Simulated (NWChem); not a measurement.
# The cost of calculations on C3H4O

C3H4O (SMILES C=C[CH][O-]) has 8 atoms, and is taken here with a charge of −1 and with spin multiplicity 2. A run at the MP2/6-31G level (44 basis functions) took 12 s in NWChem, on 1 thread of an AMD EPYC 7R13 (Zen 3). Every run below took under a minute.

Neighbour distances: C–O 1.27 Å, C–C 1.38 to 1.40 Å, C–H 1.08 to 1.13 Å. Single points with forces, computed with NWChem 7.3.0. Settings: unrestricted. Hardware for each run: 1 thread of an AMD EPYC 7R13 (Zen 3).
- PBE (6-31G, 44 functions): 27 s; energy −191.61198 hartree
- HF (def2-SVP, 76 functions): 12 s; energy −190.58216 hartree
- PBE0 (def2-SVP, 76 functions): 47 s; energy −191.53755 hartree
- MP2 (6-31G, 44 functions; 4 frozen orbitals): 12 s; energy −191.01713 hartree, correlation energy −0.37125 hartree

No ratio to PBE/6-31G is drawn for PBE0/def2-SVP or MP2/6-31G, since the runs differ in settings. The highest filled level lies above zero in at least one run, where the extra charge is then held only by the finite basis.

The MP2/6-31G run was launched with `python run.py`.

Each time is the wall time of a single run on a host shared with other jobs, which makes it rough. The results hold for the settings shown, and need not be converged.
